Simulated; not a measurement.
Timings for CH3AlOSn: HF and r²SCAN

CH3AlOSn has 7 atoms, and is taken here as neutral and with spin multiplicity 1. A run at the r²SCAN-D4/def2-SVP level (87 basis functions) finished in 2.5 s, on 1 thread of an Arm Neoverse V1. Every run below took under ten seconds.

Neighbour distances include: Al–Sn 2.96 Å, Sn–C 2.07 Å, Al–O 1.65 Å, Al–C 1.88 Å. No bond of normal length joins CHAlOSn, H and H, which come within 0.81 Å. Single points, computed with an electronic-structure code. Each run used 1 thread of an Arm Neoverse V1.

Method     Basis                    Energy (hartree)  Wall time  Notes
r²SCAN-D4  def2-SVP (87 functions)  −571.60459        2.5 s      no search from other starts; core potential
HF         STO-3G (49 functions)    −6315.03032       1.0 s

No cost ratio is given, since the runs differ in settings.

The r²SCAN-D4/def2-SVP run was launched with:
    dft run input.yaml --threads 1 --pin off --max-ram 2610MiB --events-out events.jsonl --progress --plain --runs-dir runs

Each time is the wall time of a single run on a shared host, where other jobs can slow it. The times of the program are those of a development build of December 2026. Unless noted, its times include a search for a lower state from other starts. The results hold for the settings shown, and need not be converged.
